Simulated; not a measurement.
# Li2MgBr4 at 2 levels of theory: results, times and hardware

The system is a crystal of composition Li2MgBr4. A relaxation of cell and atoms at the r²SCAN+rVV10 level (7 atoms, 6×6×6 k mesh) needed 91 s, on 2 threads of an AMD EPYC 7R13 (Zen 3). Every run below took under five minutes.

Starting cell: 7 atoms, space group I-42m, edges of 7.063 Å, angles of 131.1°, 131.1° and 71.6°, 27.96 Å³ per atom. Relaxation of cell and atoms, computed with an electronic-structure code. Settings: plane waves to 500 eV with PAW; a 6×6×6 k mesh; no spin polarisation. r²SCAN+rVV10 took 91 s on 2 threads of an AMD EPYC 7R13 (Zen 3). Result: relaxed volume 27.50 Å³/atom, gap 5.20 eV.

Starting cell: 7 atoms, space group I-42m, edges of 6.412 Å, angles of 126.7°, 126.7° and 78.8°, 23.44 Å³ per atom. Relaxation of cell and atoms, computed with an electronic-structure code. Settings: plane waves to 420 eV with PAW; a 6×6×6 k mesh; no spin polarisation. PBEsol took 46 s on 2 threads of an AMD EPYC 7R13 (Zen 3). Result: relaxed volume 27.05 Å³/atom, gap 4.21 eV.

The r²SCAN+rVV10 run was launched with `dft run input.yaml --threads 2 --pin off --max-ram 20275MiB --backend cpu --events-out ev --progress --plain --runs-dir out`.

Times are wall-clock times, each measured once on a shared host, where other jobs can slow it. The times of the program are those of a development build of December 2026. Gaps are read on the k mesh, which can miss the band edges. Results belong to these settings; their convergence is not shown here.
